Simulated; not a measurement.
# Timings for C2H6AlNO3: HF and r²SCAN

C2H6AlNO3 has 13 atoms, and is taken here as neutral and with spin multiplicity 1. A run at the r²SCAN-D4/def2-SVP level (132 basis functions) needed 2.9 s, on 2 threads of an Arm Neoverse V2. Every run below took under ten seconds.

Neighbour distances include: Al–O 1.64 to 2.12 Å, Al–N 1.86 Å, C–O 1.42 Å, C–N 1.24 Å. Single points, computed with an electronic-structure code. Each run used 2 threads of an Arm Neoverse V2.

| Method | Basis | Energy (hartree) | HOMO–LUMO gap (eV) | Wall time | Notes |
| --- | --- | --- | --- | --- | --- |
| r²SCAN-D4 | def2-SVP (132 functions) | −602.23861 | 4.40 | 2.9 s | no search from other starts |
| HF | STO-3G (45 functions) | −592.63968 | – | 0.22 s |  |

No ratio is drawn from the two times, since the runs differ in settings.

The r²SCAN-D4/def2-SVP run was launched with `dft run input.yaml --threads 2 --pin off --max-ram 6090MiB --events-out events.jsonl --progress --plain --runs-dir runs`.

Each time is the wall time of a single run on a shared host, where other jobs can slow it. The times of the program are those of a development build of December 2026. Unless noted, its times include a search for a lower state from other starts. Results belong to these settings; their convergence is not shown here.
